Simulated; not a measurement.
# What PBE and CCSDT(Q) cost for TaSi

TaSi has 2 atoms, and is taken here with a charge of +1 and with spin multiplicity 5, which need not be its ground state. A run at the CCSDT(Q)/def2-TZVPP level (98 basis functions) finished in 99 s, on one NVIDIA H100 GPU and 2 threads of an AMD EPYC 7R13 (Zen 3). Every run below took under five minutes.

Neighbour distances: Ta–Si 2.34 Å. Single points, run with an electronic-structure code. Settings: core potential.

| Method | Basis | Energy (hartree) | Correlation energy (hartree) | Wall time | Hardware | Notes |
| --- | --- | --- | --- | --- | --- | --- |
| PBE | def2-TZVPP (98 functions) | −345.94557 | – | 24 s | 1 × NVIDIA H100 + 2 threads, AMD EPYC 7R13 (Zen 3) | unrestricted |
| r²SCAN | def2-TZVPP (98 functions) | −346.05990 | – | 30 s | 1 × NVIDIA H100 + 2 threads, AMD EPYC 7R13 (Zen 3) | unrestricted |
| HF | def2-TZVPP (98 functions) | −344.96361 | – | 20 s | 1 thread, AMD EPYC 7R13 (Zen 3) | unrestricted |
| B3LYP | def2-TZVPP (98 functions) | −346.09623 | – | 13 s | 1 × NVIDIA H100 + 2 threads, AMD EPYC 7R13 (Zen 3) | unrestricted |
| PBE0 | def2-TZVPP (98 functions) | −345.92741 | – | 15 s | 1 × NVIDIA H100 + 2 threads, AMD EPYC 7R13 (Zen 3) | unrestricted |
| ωB97M-V | def2-TZVPP (98 functions) | −345.95189 | – | 11 s | 1 × NVIDIA H100 + 2 threads, AMD EPYC 7R13 (Zen 3) | unrestricted |
| B2PLYP | def2-TZVPP (98 functions) | −345.75469 | – | 12 s | 1 × NVIDIA H100 + 2 threads, AMD EPYC 7R13 (Zen 3) | 9 frozen orbitals; unrestricted |
| RPA@PBE | def2-TZVPP (98 functions) | −345.26300 | −0.33028 | 14 s | 1 × NVIDIA H100 + 2 threads, AMD EPYC 7R13 (Zen 3) | 9 frozen orbitals; unrestricted |
| SC-NEVPT2(6,7) | def2-SVP (50 functions) | −344.96778 | – | 2.1 s | 1 thread, Arm Neoverse V1 | frozen core; restricted open-shell; no search from other starts; also forces |
| CCSD(T) | def2-TZVPP (98 functions) | −345.14303 | −0.19211 | 24 s | 1 × NVIDIA H100 + 2 threads, AMD EPYC 7R13 (Zen 3) | 9 frozen orbitals; restricted open-shell |
| CCSDT(Q) | def2-TZVPP (98 functions) | −345.14565 | −0.19473 | 99 s | 1 × NVIDIA H100 + 2 threads, AMD EPYC 7R13 (Zen 3) | 9 frozen orbitals; restricted open-shell |

No ratio to PBE/def2-TZVPP is drawn for the higher levels, because of different hardware or settings or searches for a lower state. ⟨S²⟩ of the unrestricted determinant reaches 6.56, against 6.00 for a pure spin state. CCSDT(Q)/def2-TZVPP lies 2.62 millihartree below CCSD(T)/def2-TZVPP.

The CCSDT(Q)/def2-TZVPP run was launched with `dft run in.yaml --threads 2 --pin off --events-out ev --progress --plain --max-ram 24576MiB --backend cuda --devices 0, --max-vram 18GiB`.

Times are wall-clock times, each measured once on a shared host, where other jobs can slow it. Other jobs may have used the GPU too. The program was a development build of December 2026, and later builds may differ in speed. Unless noted, its times include a search for a lower state from other starts. The results hold for the settings shown, and need not be converged.
